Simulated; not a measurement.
# Timings for Al2S3: PBE, CCSD(T) and more

Al2S3 has 5 atoms, and is taken here as neutral and with spin multiplicity 1. A run at the CCSD(T)/def2-TZVPP level (210 basis functions) needed 34 s, on 4 threads of an Arm Neoverse V1, building on an earlier run.

Neighbour distances: S–S 2.16 Å, Al–S 2.60 to 2.72 Å. Single points, computed with an electronic-structure code. Settings: no search from other starts; started from an earlier run. Each one ran with 4 threads of an Arm Neoverse V1.
- PBE-D4 (def2-TZVP, 185 functions; also forces): 2.0 s; energy −1678.80471 hartree, HOMO–LUMO gap 1.78 eV, dipole 0.56 D
- r²SCAN-D4 (def2-TZVP, 185 functions): 4.0 s; energy −1679.41789 hartree, HOMO–LUMO gap 1.97 eV
- HF (def2-TZVP, 185 functions): 1.8 s; energy −1676.52167 hartree, HOMO–LUMO gap 8.52 eV
- LC-ωPBE (def2-TZVP, 185 functions): 2.3 s; energy −1679.00230 hartree, HOMO–LUMO gap 7.98 eV
- PBE0-D4 (def2-TZVP, 185 functions): 2.8 s; energy −1678.92653 hartree, HOMO–LUMO gap 3.55 eV
- CCSD(T) (def2-TZVPP, 210 functions; 25 frozen orbitals): 34 s; energy −1677.26087 hartree, correlation energy −0.73858 hartree

No ratio to PBE-D4/def2-TZVP is drawn for the higher levels, since the runs differ in settings.

The CCSD(T)/def2-TZVPP run was launched with `dft run in.yaml --threads 4 --pin off --events-out ev --progress --plain --max-ram 4787MiB`.

Times are wall-clock times, each measured once on a host shared with other jobs, which makes it rough. The program was a development build of December 2026, and later builds may differ in speed. Results belong to these settings; their convergence is not shown here.
